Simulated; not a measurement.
# The cost of calculations on C18H8F6N8

C18H8F6N8 (SMILES FC(F)(F)c1cnc(-c2cnc(-c3cnc(-c4cnc(C(F)(F)F)nc4)nc3)nc2)nc1) has 40 atoms, and is taken here as neutral and with spin multiplicity 1. A run at the PBE0-D4/def2-TZVP level (1040 basis functions) needed 99 s, on 8 threads of an Arm Neoverse V1, building on an earlier run.

Neighbour distances: C–F 1.33 to 1.35 Å, C–N 1.33 to 1.34 Å, C–C 1.40 to 1.52 Å, C–H 1.10 Å. Single points, run with an electronic-structure code. Settings: no search from other starts. Each one ran with 8 threads of an Arm Neoverse V1.

| Method | Basis | Energy (hartree) | HOMO–LUMO gap (eV) | Wall time | Notes |
| --- | --- | --- | --- | --- | --- |
| PBE-D4 | def2-TZVP (1040 functions) | −1726.68847 | 2.12 | 32 s | density fitting; started from an earlier run |
| r²SCAN-D4 | def2-SVP (488 functions) | −1725.70837 | 2.45 | 21 s | density fitting; started from an earlier run |
| HF | 6-31G (304 functions) | −1717.83673 | 9.41 | 14 s |  |
| B3LYP-D4 | 6-31G (304 functions) | −1727.37078 | 3.69 | 14 s |  |
| PBE0-D4 | def2-TZVP (1040 functions) | −1726.70184 | 4.31 | 99 s | density fitting; started from an earlier run |

At the same numerical settings on the same kind of machine, B3LYP-D4/6-31G took about as long as HF/6-31G. No ratio to HF/6-31G is drawn for PBE0-D4/def2-TZVP, since the runs differ in settings.

The PBE0-D4/def2-TZVP run was launched with `dft run in.yaml --threads 8 --pin off --events-out ev --progress --plain --max-ram 19148MiB`.

Times are wall-clock times, each measured once on a host shared with other jobs, which makes it rough. The times of the program are those of a development build of December 2026. The results hold for the settings shown, and need not be converged.
